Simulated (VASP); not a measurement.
# The cost of calculations on Co12GeSi22

The system is a supercell of composition Co12GeSi22. A run at the r²SCAN level (35 atoms, 3×3×2 k mesh) needed 2.0 h in VASP, with 1 MPI rank on an AMD EPYC (Zen 5).

Cell: 35 atoms, edges of 7.581, 7.581 and 11.371 Å, angles of 60°, 13.20 Å³ per atom. Single points with forces and stress, computed with VASP 6.6.1. Settings: a 3×3×2 k mesh; no spin polarisation. Each run used 1 MPI rank on an AMD EPYC (Zen 5).

| Method | Basis | Gap (eV) | Pressure (GPa) | Largest force (eV/Å) | Wall time |
| --- | --- | --- | --- | --- | --- |
| LDA | PAW (Co, Ge_d, Si), 520 eV | none | −8.7 | 0.301 | 35 min |
| PBE | PAW (Co, Ge_d, Si), 520 eV | none | −0.3 | 0.009 | 35 min |
| r²SCAN | PAW (Co, Ge_d, Si), 580 eV | none | −4.9 | 0.123 | 2.0 h |

No ratio to PBE is drawn for r²SCAN, since the runs differ in settings. The time of r²SCAN includes a first step with PBE, which took 38 min.

Each step of the r²SCAN run was launched with `mpirun -np 1 vasp_std > vasp.out`.

Times are wall-clock times, each measured once on a host shared with other jobs, which makes it rough. The results hold for the settings shown, and need not be converged.
